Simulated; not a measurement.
# Timings for SnSi2H3F: HF and r²SCAN

SnSi2H3F (SMILES F[SiH]=[SiH][SnH]) has 7 atoms, and is taken here as neutral and with spin multiplicity 1. A run at the r²SCAN-D4/def2-SVP level (91 basis functions) needed 1.6 s, on 1 thread of an Intel Xeon 6975P-C (Granite Rapids). Every run below took under ten seconds.

Neighbour distances include: Sn–Si 2.47 Å, Si–Si 2.22 Å, Si–F 1.62 Å, Sn–H 1.80 Å. Single points, computed with an electronic-structure code. Hardware for each run: 1 thread of an Intel Xeon 6975P-C (Granite Rapids).
- r²SCAN-D4 (def2-SVP, 91 functions; no search from other starts; core potential): 1.6 s; energy −894.63212 hartree, HOMO–LUMO gap 1.74 eV
- HF (STO-3G, 53 functions): 0.70 s; energy −6634.13739 hartree

No ratio is drawn from the two times, since the runs differ in settings.

The r²SCAN-D4/def2-SVP run was launched with `dft run input.yaml --threads 1 --pin off --max-ram 2610MiB --events-out events.jsonl --progress --plain --runs-dir runs`.

Each time is the wall time of a single run on a shared host, where other jobs can slow it. The times of the program are those of a development build of December 2026. Unless noted, its times include a search for a lower state from other starts. Results belong to these settings; their convergence is not shown here.
